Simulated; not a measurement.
# How long does B3LYP take for CH6AlCl?

CH6AlCl has 9 atoms, and is taken here as neutral and with spin multiplicity 1. A geometry optimisation at the B3LYP-D4/def2-SVP level (80 basis functions) finished in 56 s, on 1 thread of an Arm Neoverse V2.

Neighbour distances at the start include: Al–Cl 2.12 Å, Al–C 1.96 Å, Al–H 1.57 Å, C–H 1.10 to 1.11 Å. No bond of normal length joins CH4AlCl and H2, which come within 2.24 Å. Geometry optimisation, computed with an electronic-structure code. Settings: def2-SVP (80 functions). B3LYP-D4 took 56 s on 1 thread of an Arm Neoverse V2. Result: energy −744.18277 hartree, dipole 1.95 D.

Neighbour distances at the start include: Al–Cl 2.13 Å, Al–C 1.97 Å, Al–H 1.60 Å, C–H 1.11 Å. No bond of normal length joins CH4AlCl and H2, which come within 2.30 Å. Geometry optimisation, run with an electronic-structure code. Settings: def2-SVP (80 functions). PBE-D4 took 27 s on 1 thread of an Arm Neoverse V1. Result: energy −743.73549 hartree, dipole 2.18 D.

The B3LYP-D4 run was launched with `dft run input.yaml --threads 1 --pin off --max-ram 2048MiB --backend cpu --events-out ev --progress --plain --runs-dir out`.

Times are wall-clock times, each measured once on a shared host, where other jobs can slow it. The times of the program are those of a development build of December 2026. Unless noted, its times include a search for a lower state from other starts. The results hold for the settings shown, and need not be converged.
